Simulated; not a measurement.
# Li31VCl32 at 2 levels of theory: results, times and hardware

The system is a supercell of composition Li31VCl32 with a charge of −1 per cell. A run at the HSE06 level (64 atoms, 1×1×1 shifted k mesh) took 22 s, on one NVIDIA GB200 GPU and 8 threads of an Arm Neoverse V2. Every run below took under a minute.

Cell: 64 atoms, edges of 10.133 Å, angles of 90°, 16.26 Å³ per atom. Single point with forces, populations and analysis of states, run with an electronic-structure code. Settings: plane waves to 420 eV with PAW; a 1×1×1 shifted k mesh; spin-polarised; symmetry off. HSE06 took 22 s on one NVIDIA GB200 GPU and 8 threads of an Arm Neoverse V2. Result: largest force 0.303 eV/Å.

At one k point in this cell, the results of HSE06 may be off.

Starting cell: 64 atoms, edges of 10.133 Å, angles of 90°, 16.26 Å³ per atom. Its atoms' positions may differ from those above. Relaxation of the atoms, computed with an electronic-structure code. Further output: populations. Settings: plane waves to 420 eV with PAW; a 1×1×1 shifted k mesh; spin-polarised; symmetry off. PBEsol took 11 s on one NVIDIA GB200 GPU and 8 threads of an Arm Neoverse V2. Result: gap 1.24 eV, net moment 5.00 μB.

The HSE06 run was launched with `dft run in.yaml --threads 8 --pin off --max-ram 118750MiB --runs-dir r --events-out ev --progress --plain --backend cuda --devices 0, --max-vram 170GiB`.

Each time is the wall time of a single run on a shared host, where other jobs can slow it. Other jobs may have used the GPU too. The times of the program are those of a development build of December 2026. With spin, its times can include a search for a lower state. Gaps lie between the cell's highest filled and lowest empty level on the k mesh. Results belong to these settings; their convergence is not shown here.
